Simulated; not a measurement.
How long does PBE-QIDH take for AlSiH4OF?

AlSiH4OF has 8 atoms, and is taken here with a charge of +1 and with spin multiplicity 2. A run at the PBE-QIDH/cc-pVTZ level (184 basis functions) finished in 21 s, on 2 threads of an Arm Neoverse V1.

Neighbour distances include: Al–Si 2.43 Å, Al–F 1.65 Å, Al–O 1.69 Å, Si–H 1.49 Å. Single points, run with an electronic-structure code. Settings: unrestricted. Each run used 2 threads of an Arm Neoverse V1.

Method    Basis                        Energy (hartree)  Wall time  Notes
B3LYP5    aug-cc-pVDZ (136 functions)  −709.01811        18 s
PBE-QIDH  cc-pVTZ (184 functions)      −708.61764        21 s       12 frozen orbitals; also forces

No cost ratio is given, since the runs differ in settings.

The PBE-QIDH/cc-pVTZ run was launched with:
    dft run in.yaml --threads 2 --pin off --events-out ev --progress --plain --max-ram 4352MiB

Each time is the wall time of a single run on a host shared with other jobs, which makes it rough. The times of the program are those of a development build of December 2026. Unless noted, its times include a search for a lower state from other starts. Results belong to these settings; their convergence is not shown here.
